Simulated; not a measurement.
# FeF4: results and run times by method

FeF4 (SMILES [F][Fe]([F])([F])[F]) has 5 atoms, and is taken here as neutral and with spin multiplicity 5, which need not be its ground state. A geometry optimisation at the B2PLYP/x2c-TZVPPall level (188 basis functions) needed 2.2 min, on 4 threads of an Arm Neoverse V2. Every run below took under five minutes.

Neighbour distances at the start: Fe–F 1.70 to 1.74 Å. Geometry optimisations, run with an electronic-structure code. Settings: x2c-TZVPPall (188 functions); unrestricted.

| Method | Energy (hartree) | Dipole (D) | Wall time | Hardware | Notes |
| --- | --- | --- | --- | --- | --- |
| PBE | −1672.08670 | 0.00 | 19 s | 4 threads, Arm Neoverse V1 |  |
| r²SCAN | −1672.49289 | 0.00 | 41 s | 4 threads, Arm Neoverse V1 |  |
| HF | −1669.69986 | 1.05 | 4.5 min | 4 threads, Arm Neoverse V1 |  |
| B3LYP | −1672.67356 | 0.00 | 38 s | 4 threads, Arm Neoverse V1 |  |
| BHLYP | −1672.39947 | 0.00 | 49 s | 4 threads, Arm Neoverse V1 |  |
| PBE0 | −1672.02525 | 0.00 | 36 s | 4 threads, Arm Neoverse V1 |  |
| B2PLYP | −1672.24409 | – | 2.2 min | 4 threads, Arm Neoverse V2 | 9 frozen orbitals |

No ratio to PBE is drawn for the higher levels, because of different hardware or possibly different numbers of steps. ⟨S²⟩ of the unrestricted determinant reaches 7.01, against 6.00 for a pure spin state.

The B2PLYP run was launched with `dft run input.yaml --threads 4 --pin off --max-ram 8192MiB --backend cpu --events-out ev --progress --plain --runs-dir out`.

Times are wall-clock times, each measured once on a host shared with other jobs, which makes it rough. The program was a development build of December 2026, and later builds may differ in speed. Unless noted, its times include a search for a lower state from other starts. Results belong to these settings; their convergence is not shown here.
